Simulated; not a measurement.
# C4H2F: results and run times by method

C4H2F (SMILES [CH-]=CC#CF) has 7 atoms, and is taken here with a charge of −1 and with spin multiplicity 1. A run at the r²SCAN-D4/def2-SVPD level (119 basis functions) needed 2.0 s, on 2 threads of an Arm Neoverse V1. Every run below took under ten seconds.

Neighbour distances: C–F 1.35 Å, C–C 1.21 to 1.42 Å, C–H 1.10 to 1.14 Å. Single points, computed with an electronic-structure code. Each one ran with 2 threads of an Arm Neoverse V1.

| Method | Basis | Energy (hartree) | Wall time | Notes |
| --- | --- | --- | --- | --- |
| r²SCAN-D4 | def2-SVPD (119 functions) | −252.97953 | 2.0 s | no search from other starts |
| HF | STO-3G (27 functions) | −248.44621 | 0.10 s |  |

No ratio is drawn from the two times, since the runs differ in settings.

The r²SCAN-D4/def2-SVPD run was launched with `dft run input.yaml --threads 2 --pin off --max-ram 4350MiB --events-out events.jsonl --progress --plain --runs-dir runs`.

Each time is the wall time of a single run on a shared host, where other jobs can slow it. The program was a development build of December 2026, and later builds may differ in speed. Unless noted, its times include a search for a lower state from other starts. The results hold for the settings shown, and need not be converged.
